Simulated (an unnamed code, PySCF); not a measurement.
# Si4H9Cl: results and run times by method

Si4H9Cl (SMILES [SiH3][SiH2][SiH2][SiH2]Cl) has 14 atoms, and is taken here as neutral and with spin multiplicity 1. A run at the CCSD(T)/def2-SVP level (135 basis functions) finished in 15 s in the unnamed code, on 2 threads of an Intel Xeon Platinum 8488C (Sapphire Rapids).

Neighbour distances: Si–Cl 2.10 Å, Si–Si 2.35 to 2.36 Å, Si–H 1.49 to 1.50 Å. Single points, run with the unnamed code. Hardware for each run: 2 threads of an Intel Xeon Platinum 8488C (Sapphire Rapids).

| Method | Basis | Energy (hartree) | Correlation energy (hartree) | Wall time | Notes |
| --- | --- | --- | --- | --- | --- |
| MP2 | def2-TZVPP (336 functions) | −1621.26103 | −0.69136 | 12 s | 25 frozen orbitals |
| CCSD(T) | def2-SVP (135 functions) | −1620.64447 | −0.64427 | 15 s | 25 frozen orbitals |

No cost ratio is given, since the runs differ in settings.

Another geometry was used too. Neighbour distances: Si–Cl 2.04 Å, Si–Si 2.32 to 2.33 Å, Si–H 1.46 to 1.47 Å. TDDFT calculation with polarisability, computed with PySCF 2.14.0 (with in-house routines). Settings: def2-SVPD (195 functions); density fitting; PBE0 (6 singlets and 2 triplets). Result: lowest singlet excitation 6.08 eV, HOMO–LUMO gap 7.27 eV.

Neighbour distances: Si–Cl 2.04 Å, Si–Si 2.32 to 2.33 Å, Si–H 1.46 to 1.47 Å. Single point, run with the unnamed code. Settings: def2-SVP (135 functions); no search from other starts. r²SCAN-D4 took 2.8 s on 2 threads of an Intel Xeon Platinum 8488C (Sapphire Rapids). Result: energy −1622.96857 hartree, HOMO–LUMO gap 5.96 eV.

The CCSD(T)/def2-SVP run was launched with `dft run input.yaml --threads 2 --pin off --max-ram 5220MiB --events-out events.jsonl --progress --plain --runs-dir runs`.

Each time is the wall time of a single run on a host shared with other jobs, which makes it rough. The times of the unnamed code are those of a development build of December 2026. Unless noted, its times include a search for a lower state from other starts. The results hold for the settings shown, and need not be converged.
